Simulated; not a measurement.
# What r²SCAN and CCSD(T) cost for C4H9NOSi

C4H9NOSi (SMILES CO[Si](C)(C)C#N) has 16 atoms, and is taken here as neutral and with spin multiplicity 1. A run at the CCSD(T)/def2-SVP level (147 basis functions) took 2.4 min, on 2 threads of an AMD EPYC (Zen 3). Every run below took under five minutes.

Neighbour distances include: Si–O 1.66 Å, Si–C 1.86 to 1.89 Å, C–O 1.41 Å, C–N 1.16 Å. Single points, run with an electronic-structure code. Each one ran with 2 threads of an AMD EPYC (Zen 3).

| Method | Basis | Energy (hartree) | Correlation energy (hartree) | Wall time | Notes |
| --- | --- | --- | --- | --- | --- |
| MP2 | def2-TZVPP (354 functions) | −576.37592 | −1.21782 | 46 s | 11 frozen orbitals |
| CCSD(T) | def2-SVP (147 functions) | −575.79690 | −1.08107 | 2.4 min | 11 frozen orbitals |

No cost ratio is given, since the runs differ in settings.

Another geometry was used too. Neighbour distances include: Si–O 1.63 Å, Si–C 1.88 to 1.90 Å, C–O 1.40 Å, C–N 1.15 Å. Single point, computed with an electronic-structure code. Settings: def2-SVP (147 functions); no search from other starts. r²SCAN-D4 took 12 s on 2 threads of an AMD EPYC (Zen 3). Result: energy −576.85999 hartree, HOMO–LUMO gap 6.39 eV.

The CCSD(T)/def2-SVP run was launched with `dft run input.yaml --threads 2 --pin off --max-ram 5220MiB --events-out events.jsonl --progress --plain --runs-dir runs`.

Times are wall-clock times, each measured once on a shared host, where other jobs can slow it. The times of the program are those of a development build of December 2026. Unless noted, its times include a search for a lower state from other starts. The results hold for the settings shown, and need not be converged.
